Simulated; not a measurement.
What PBE and PBE0 cost for CaAu6

CaAu6 has 7 atoms, and is taken here as neutral and with spin multiplicity 3, which need not be its ground state. A run at the PBE0-D4/def2-TZVP level (276 basis functions) finished in 88 s, on 4 threads of an Intel Xeon Platinum 8259CL (Cascade Lake). Every run below took under five minutes.

Neighbour distances: Au–Au 2.61 to 2.95 Å, Ca–Au 2.80 to 3.06 Å. Single points, computed with an electronic-structure code. Settings: def2-TZVP (276 functions); unrestricted; no search from other starts; core potential. Each one ran with 4 threads of an Intel Xeon Platinum 8259CL (Cascade Lake).

Method     Energy (hartree)  Wall time  Notes
PBE-D4     −1492.31005       26 s       started from an earlier run
r²SCAN-D4  −1492.58056       1.7 min    started from an earlier run
PBE0-D4    −1492.04225       88 s

No ratio to PBE-D4 is drawn for r²SCAN-D4 or PBE0-D4, because of different settings or a start from an earlier run.

The PBE0-D4 run was launched with:
    dft run in.yaml --threads 4 --pin off --events-out ev --progress --plain --max-ram 8704MiB

Each time is the wall time of a single run on a shared host, where other jobs can slow it. The times of the program are those of a development build of December 2026. Results belong to these settings; their convergence is not shown here.
